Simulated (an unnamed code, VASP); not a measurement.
# PBEsol and r²SCAN for Li2CaS2

The system is a crystal of composition Li2CaS2. A relaxation of cell and atoms at the r²SCAN+rVV10 level (10 atoms, 4×4×4 k mesh) took 63 s in the unnamed code, on 4 threads of an Arm Neoverse V1.

Starting cell: 10 atoms, space group Cmmm, edges of 5.189, 5.189 and 8.625 Å, angles of 90°, 90° and 94.1°, 23.16 Å³ per atom. Relaxation of cell and atoms, computed with the unnamed code. Further output: fields on a grid. Settings: plane waves to 500 eV with PAW; a 4×4×4 k mesh; no spin polarisation. r²SCAN+rVV10 took 63 s on 4 threads of an Arm Neoverse V1. Result: relaxed volume 23.64 Å³/atom, gap 1.54 eV.

The cell is the same as at the start above. Single point with forces and stress, computed with VASP 6.6.1. Settings: plane waves to 750 eV with PAW (Ca_sv, Li_sv, S); a 4×4×4 k mesh; no spin polarisation; PBEsol. Result: gap 1.12 eV, pressure 0.1 GPa, largest force 0.013 eV/Å.

The r²SCAN+rVV10 run was launched with `dft run input.yaml --threads 4 --pin off --max-ram 4608MiB --backend cpu --events-out ev --progress --plain --runs-dir out`.

Times are wall-clock times, each measured once on a host shared with other jobs, which makes it rough. The unnamed code was a development build of December 2026, and later builds may differ in speed. Gaps are read on the k mesh, which can miss the band edges. Results belong to these settings; their convergence is not shown here.
